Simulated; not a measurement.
# The cost of calculations on Si3PH5

Si3PH5 (SMILES [Si]=P[SiH2][SiH3]) has 9 atoms, and is taken here as neutral and with spin multiplicity 1. A run at the r²SCAN-D4/def2-SVP level (97 basis functions) finished in 1.9 s, on 2 threads of an Arm Neoverse V1.

Neighbour distances: Si–P 2.10 to 2.24 Å, Si–Si 2.31 Å, Si–H 1.46 to 1.48 Å. Single points, computed with an electronic-structure code. Each one ran with 2 threads of an Arm Neoverse V1.

| Method | Basis | Energy (hartree) | Wall time | Notes |
| --- | --- | --- | --- | --- |
| r²SCAN-D4 | def2-SVP (97 functions) | −1212.30055 | 1.9 s | no search from other starts |
| HF | STO-3G (41 functions) | −1196.55639 | 0.18 s |  |

No ratio is drawn from the two times, since the runs differ in settings.

The r²SCAN-D4/def2-SVP run was launched with `dft run input.yaml --threads 2 --pin off --max-ram 4350MiB --events-out events.jsonl --progress --plain --runs-dir runs`.

Each time is the wall time of a single run on a shared host, where other jobs can slow it. The times of the program are those of a development build of December 2026. Unless noted, its times include a search for a lower state from other starts. The results hold for the settings shown, and need not be converged.
